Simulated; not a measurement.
# The cost of calculations on Ge2H6O3

Ge2H6O3 has 11 atoms, and is taken here as neutral and with spin multiplicity 1. A geometry optimisation at the PBE0/def2-svp level (136 basis functions) needed 84 s, on 2 threads of an Intel Xeon at 2.3 GHz. Every run below took under five minutes.

Neighbour distances at the start: Ge–Ge 2.39 Å, Ge–O 1.79 Å, Ge–H 1.55 Å, O–H 0.99 Å. Geometry optimisation, run with an electronic-structure code. Settings: def2-svp (136 functions); no search from other starts. PBE0 took 84 s on 2 threads of an Intel Xeon at 2.3 GHz. Result: energy −4381.90255 hartree, dipole 0.92 D.

Neighbour distances at the start: Ge–Ge 2.40 Å, Ge–O 1.77 Å, Ge–H 1.55 Å, O–H 1.01 Å. Geometry optimisation, computed with an electronic-structure code. Settings: def2-SVP (136 functions). PBE took 23 s on 4 threads of an Intel Xeon Platinum 8259CL (Cascade Lake). Result: energy −4381.79137 hartree, dipole 1.07 D.

The PBE0/def2-svp run was launched with `dft run input.yaml --threads 2 --pin off --max-ram 8192MiB --backend cpu --events-out ev --progress --plain --runs-dir out`.

Each time is the wall time of a single run on a host shared with other jobs, which makes it rough. The program was a development build of December 2026, and later builds may differ in speed. Unless noted, its times include a search for a lower state from other starts. The results hold for the settings shown, and need not be converged.
